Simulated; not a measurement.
# What HF and r²SCAN cost for CH2SSiSn

CH2SSiSn (SMILES C1[Si]#[Sn][S]1) has 6 atoms, and is taken here as neutral and with spin multiplicity 1. A run at the r²SCAN-D4/def2-SVP level (86 basis functions) needed 5.7 s, on 1 thread of an Intel Xeon at 2.5 GHz (Skylake/Cascade Lake). Every run below took under ten seconds.

Neighbour distances include: Sn–S 2.47 Å, Sn–Si 2.66 Å, C–S 1.84 Å, Si–C 1.95 Å. Single points, run with an electronic-structure code. Each one ran with 1 thread of an Intel Xeon at 2.5 GHz (Skylake/Cascade Lake).

| Method | Basis | Energy (hartree) | Wall time | Notes |
| --- | --- | --- | --- | --- |
| r²SCAN-D4 | def2-SVP (86 functions) | −941.01680 | 5.7 s | no search from other starts; core potential |
| HF | STO-3G (52 functions) | −6680.58271 | 3.6 s |  |

No ratio is drawn from the two times, since the runs differ in settings.

The r²SCAN-D4/def2-SVP run was launched with `dft run input.yaml --threads 1 --pin off --max-ram 2610MiB --events-out events.jsonl --progress --plain --runs-dir runs`.

Each time is the wall time of a single run on a shared host, where other jobs can slow it. The program was a development build of December 2026, and later builds may differ in speed. Unless noted, its times include a search for a lower state from other starts. Results belong to these settings; their convergence is not shown here.
